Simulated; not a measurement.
# The cost of calculations on LiBSi2H3Br

LiBSi2H3Br has 8 atoms, and is taken here as neutral and with spin multiplicity 1. A run at the r²SCAN-D4/def2-SVP level (106 basis functions) needed 2.3 s, on 2 threads of an Arm Neoverse V2. Every run below took under ten seconds.

Neighbour distances include: Si–Br 2.60 Å, Li–Br 2.45 Å, Si–Si 2.23 Å, B–Si 1.92 Å. Single points, run with an electronic-structure code. Each one ran with 2 threads of an Arm Neoverse V2.
- r²SCAN-D4 (def2-SVP, 106 functions; no search from other starts): 2.3 s; energy −3186.70284 hartree
- HF (STO-3G, 49 functions): 0.24 s; energy −3149.29990 hartree

No ratio is drawn from the two times, since the runs differ in settings.

The r²SCAN-D4/def2-SVP run was launched with `dft run input.yaml --threads 2 --pin off --max-ram 4350MiB --events-out events.jsonl --progress --plain --runs-dir runs`.

Each time is the wall time of a single run on a host shared with other jobs, which makes it rough. The times of the program are those of a development build of December 2026. Unless noted, its times include a search for a lower state from other starts. Results belong to these settings; their convergence is not shown here.
